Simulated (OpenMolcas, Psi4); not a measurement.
# CHF3O3S: results and run times by method

CHF3O3S has 9 atoms, and is taken here with a charge of +1 and with spin multiplicity 2. A run at the MP3/6-31G* level (118 basis functions) took 38 s in Psi4, on 1 thread of an AMD EPYC 9R45 (Zen 5).

Neighbour distances: S–O 1.41 to 1.58 Å, C–S 1.85 Å, C–F 1.32 to 1.33 Å, O–H 0.97 Å. Single points, computed with Psi4 1.11. Settings: 6-31G* (118 functions); unrestricted.

| Method | Energy (hartree) | Correlation energy (hartree) | Wall time | Hardware | Notes |
| --- | --- | --- | --- | --- | --- |
| BLYP | −961.49149 | – | 48 s | 1 thread, Intel Xeon 6975P-C (Granite Rapids) | also forces |
| PBE | −960.85710 | – | 39 s | 1 thread, Intel Xeon 6975P-C (Granite Rapids) |  |
| TPSS | −961.63191 | – | 1.9 min | 1 thread, Intel Xeon 6975P-C (Granite Rapids) | also forces |
| r²SCAN | −961.29297 | – | 98 s | 1 thread, Intel Xeon 6975P-C (Granite Rapids) |  |
| HF | −958.29472 | – | 17 s | 1 thread, Intel Xeon Platinum 8175M (Skylake) |  |
| B3LYP | −961.54286 | – | 69 s | 1 thread, Intel Xeon 6975P-C (Granite Rapids) | also forces |
| HSE06 | −960.92202 | – | 2.0 min | 1 thread, AMD EPYC 9R45 (Zen 5) | also forces |
| ωB97M-V | −961.38810 | – | 19 min | 1 thread, Intel Xeon Platinum 8175M (Skylake) |  |
| DSD-PBEP86 | −960.23316 | – | 1.8 min | 1 thread, AMD EPYC 9R45 (Zen 5) | 12 frozen orbitals; density fitting for correlation |
| MP2 | −959.60521 | −1.31048 | 34 s | 1 thread, Intel Xeon Platinum 8175M (Skylake) | 12 frozen orbitals |
| MP3 | −959.58365 | −1.28892 | 38 s | 1 thread, AMD EPYC 9R45 (Zen 5) | 12 frozen orbitals |

At the same numerical settings on the same kind of machine, TPSS took about 2.4 times as long as BLYP. No ratio to BLYP is drawn for the other higher levels, since the runs differ in hardware or settings.

The geometry is the same as above. Single points, computed with OpenMolcas 26.06. Settings: 6-31G* (118 functions); unrestricted. Each one ran with 1 thread of an AMD EPYC 7R43 (Zen 3).

| Method | Energy (hartree) |
| --- | --- |
| PBE | −960.85710 |
| r²SCAN | −961.29292 |
| HF | −958.32382 |
| B3LYP | −961.54286 |

The MP3 run was launched with `psi4 calc.dat calc.out -n 1`.

Each time is the wall time of a single run on a shared host, where other jobs can slow it. Results belong to these settings; their convergence is not shown here.
